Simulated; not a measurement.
# BNHSF at 2 levels of theory: results, times and hardware

BNHSF (SMILES FB1NS1) has 5 atoms, and is taken here as neutral and with spin multiplicity 3, which need not be its ground state. A run at the PBE0/def2-TZVPD level (169 basis functions) took 7.2 s, on 1 thread of an Arm Neoverse V2.

Neighbour distances include: N–S 1.89 Å, B–S 1.77 Å, B–F 1.30 Å, B–N 1.40 Å. Single point, computed with an electronic-structure code. Settings: def2-TZVPD (169 functions); unrestricted. PBE0 took 7.2 s on 1 thread of an Arm Neoverse V2. Result: energy −577.94598 hartree.

Another geometry was used too. Neighbour distances include: N–S 1.84 Å, B–S 1.76 Å, B–F 1.30 Å, B–N 1.39 Å. Single point, run with an electronic-structure code. Settings: def2-SVP (65 functions); unrestricted; no search from other starts. r²SCAN-D4 took 2.1 s on 1 thread of an Arm Neoverse V2. Result: energy −577.80234 hartree.

The PBE0/def2-TZVPD run was launched with `dft run input.yaml --threads 1 --pin off --max-ram 2610MiB --events-out events.jsonl --progress --plain --runs-dir runs`.

Each time is the wall time of a single run on a host shared with other jobs, which makes it rough. The times of the program are those of a development build of December 2026. Unless noted, its times include a search for a lower state from other starts. The results hold for the settings shown, and need not be converged.
